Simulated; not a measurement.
# Timings for MoSe2: PBE, CCSD(T) and more

MoSe2 has 3 atoms, and is taken here with a charge of +1 and with spin multiplicity 4, which need not be its ground state. A run at the CCSD(T)/def2-TZVP level (136 basis functions) finished in 24 s, on 4 threads of an Arm Neoverse V2, building on an earlier run.

Neighbour distances: Mo–Se 2.26 Å. Single points, computed with an electronic-structure code. Settings: def2-TZVP (136 functions); unrestricted; no search from other starts; core potential; started from an earlier run. Each one ran with 4 threads of an Arm Neoverse V2.

| Method | Energy (hartree) | Correlation energy (hartree) | Wall time | Notes |
| --- | --- | --- | --- | --- |
| PBE-D4 | −4870.36551 | – | 2.7 s |  |
| revPBE-D4 | −4870.72455 | – | 2.8 s |  |
| r²SCAN-D4 | −4871.05641 | – | 9.0 s |  |
| B3LYP-D4 | −4871.13244 | – | 5.5 s |  |
| PBE0-D4 | −4870.45604 | – | 6.0 s |  |
| r²SCANh-D4 | −4871.02306 | – | 10 s |  |
| RPA@PBE | −4868.21015 | −1.33149 | 3.6 s | 18 frozen orbitals |
| CCSD(T) | −4867.90245 | −0.93679 | 24 s | 18 frozen orbitals |

No ratio to PBE-D4 is drawn for the higher levels, because of different settings or a start from an earlier run. ⟨S²⟩ of the unrestricted determinant reaches 4.25, against 3.75 for a pure spin state. The T1 diagnostic reaches 0.053, so coupled cluster is less dependable here than usual.

The CCSD(T) run was launched with `dft run in.yaml --threads 4 --pin off --events-out ev --progress --plain --max-ram 3916MiB`.

Times are wall-clock times, each measured once on a shared host, where other jobs can slow it. The program was a development build of December 2026, and later builds may differ in speed. Results belong to these settings; their convergence is not shown here.
